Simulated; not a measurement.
Timings for Al16N16H36: PBE and PBE0

Al16N16H36 has 68 atoms, and is taken here as neutral and with spin multiplicity 3, which need not be its ground state. A run at the PBE0-D4/def2-SVP level (692 basis functions) took 79 s, on one NVIDIA H100 GPU and 4 threads of an AMD EPYC 7R13 (Zen 3). Every run below took under five minutes.

Neighbour distances: Al–N 1.90 to 2.00 Å, Al–H 1.59 to 1.60 Å, N–H 1.02 to 1.03 Å. Single points, run with an electronic-structure code. Settings: def2-SVP (692 functions); unrestricted; no search from other starts; density fitting. Each run used one NVIDIA H100 GPU and 4 threads of an AMD EPYC 7R13 (Zen 3).

Method   Energy (hartree)  Wall time  Notes
PBE-D4   −4773.06973       40 s       started from an earlier run
PBE0-D4  −4773.52490       79 s

No cost ratio is given, since the runs differ in settings.

The PBE0-D4 run was launched with:
    dft run in.yaml --threads 4 --pin off --events-out ev --progress --plain --max-ram 66560MiB --backend cuda --devices 0, --max-vram 37GiB

Times are wall-clock times, each measured once on a host shared with other jobs, which makes it rough. Other jobs may have used the GPU too. The program was a development build of December 2026, and later builds may differ in speed. Results belong to these settings; their convergence is not shown here.
